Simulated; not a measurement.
# The cost of calculations on MgSi128

The system is a supercell of composition MgSi128 with a charge of +1 per cell. A run at the HSE06 level (129 atoms, 1×1×1 shifted k mesh) needed 1.9 min, on one NVIDIA GB200 GPU and 8 threads of an Arm Neoverse V2. Every run below took under five minutes.

Cell: 129 atoms, edges of 15.366 Å, angles of 60°, 19.89 Å³ per atom. Single point with forces, populations and analysis of states, run with an electronic-structure code. Settings: plane waves to 420 eV with PAW; a 1×1×1 shifted k mesh; spin-polarised; symmetry off. HSE06 took 1.9 min on one NVIDIA GB200 GPU and 8 threads of an Arm Neoverse V2. Result: largest force 0.091 eV/Å.

At one k point in this cell, the results of HSE06 may be off.

Starting cell: 129 atoms, edges of 15.366 Å, angles of 60°, 19.89 Å³ per atom. Its atoms' positions may differ from those above. Relaxation of the atoms, computed with an electronic-structure code. Further output: populations. Settings: plane waves to 420 eV with PAW; a 1×1×1 shifted k mesh; spin-polarised; symmetry off. PBEsol took 8.7 s on one NVIDIA GB200 GPU and 8 threads of an Arm Neoverse V2. Result: gap 0.04 eV, net moment 0.78 μB.

The HSE06 run was launched with `dft run in.yaml --threads 8 --pin off --max-ram 118750MiB --runs-dir r --events-out ev --progress --plain --backend cuda --devices 0, --max-vram 170GiB`.

Times are wall-clock times, each measured once on a shared host, where other jobs can slow it. Other jobs may have used the GPU too. The times of the program are those of a development build of December 2026. With spin, its times can include a search for a lower state. Gaps lie between the cell's highest filled and lowest empty level on the k mesh. Results belong to these settings; their convergence is not shown here.
